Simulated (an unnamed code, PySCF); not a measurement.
What r²SCAN cost for C3H9BSi

C3H9BSi (SMILES BC1[SiH2]C1C) has 14 atoms, and is taken here as neutral and with spin multiplicity 1. An NMR calculation at the PBE0/pcSseg-1 level (137 basis functions) finished in PySCF, on 1 thread of an Arm Neoverse N1.

Neighbour distances include: Si–C 1.88 to 1.93 Å, C–C 1.51 to 1.54 Å, B–C 1.52 Å, Si–H 1.45 Å. Single points, computed with the unnamed code. Each run used 2 threads of an Intel Xeon 6975P-C (Granite Rapids).

Method     Basis                     Energy (hartree)  Wall time  Notes
r²SCAN-D4  def2-SVP (119 functions)  −433.70470        1.1 s      no search from other starts
HF         STO-3G (38 functions)     −427.38439        0.14 s

No ratio is drawn from the two times, since the runs differ in settings.

Neighbour distances include: Si–C 1.88 to 1.93 Å, C–C 1.51 to 1.54 Å, B–C 1.52 Å, Si–H 1.45 Å. NMR calculation with field gradients, computed with PySCF 2.14.0 (with in-house routines). Settings: pcSseg-1 (137 functions); density fitting. Result: mean C shielding 160.0 ppm, mean H shielding 28.53 ppm, HOMO–LUMO gap 6.04 eV.

The r²SCAN-D4/def2-SVP run was launched with:
    dft run input.yaml --threads 2 --pin off --max-ram 4350MiB --events-out events.jsonl --progress --plain --runs-dir runs

Times are wall-clock times, each measured once on a shared host, where other jobs can slow it. The times of the unnamed code are those of a development build of December 2026. Unless noted, its times include a search for a lower state from other starts. Results belong to these settings; their convergence is not shown here.
